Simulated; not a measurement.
# Timings for C4H7F3Se: HF and r²SCAN

C4H7F3Se (SMILES FCC(F)(F)CC[SeH]) has 15 atoms, and is taken here as neutral and with spin multiplicity 1. A run at the r²SCAN-D4/def2-SVP level (165 basis functions) needed 3.3 s, on 4 threads of an Arm Neoverse V1. Every run below took under ten seconds.

Neighbour distances include: C–Se 1.98 Å, C–F 1.36 to 1.37 Å, C–C 1.52 to 1.53 Å, Se–H 1.45 Å. Single points, run with an electronic-structure code. Hardware for each run: 4 threads of an Arm Neoverse V1.
- r²SCAN-D4 (def2-SVP, 165 functions; no search from other starts): 3.3 s; energy −2856.85069 hartree
- HF (STO-3G, 60 functions): 0.36 s; energy −2821.36677 hartree

No ratio is drawn from the two times, since the runs differ in settings.

The r²SCAN-D4/def2-SVP run was launched with `dft run input.yaml --threads 4 --pin off --max-ram 7830MiB --events-out events.jsonl --progress --plain --runs-dir runs`.

Each time is the wall time of a single run on a host shared with other jobs, which makes it rough. The program was a development build of December 2026, and later builds may differ in speed. Unless noted, its times include a search for a lower state from other starts. Results belong to these settings; their convergence is not shown here.
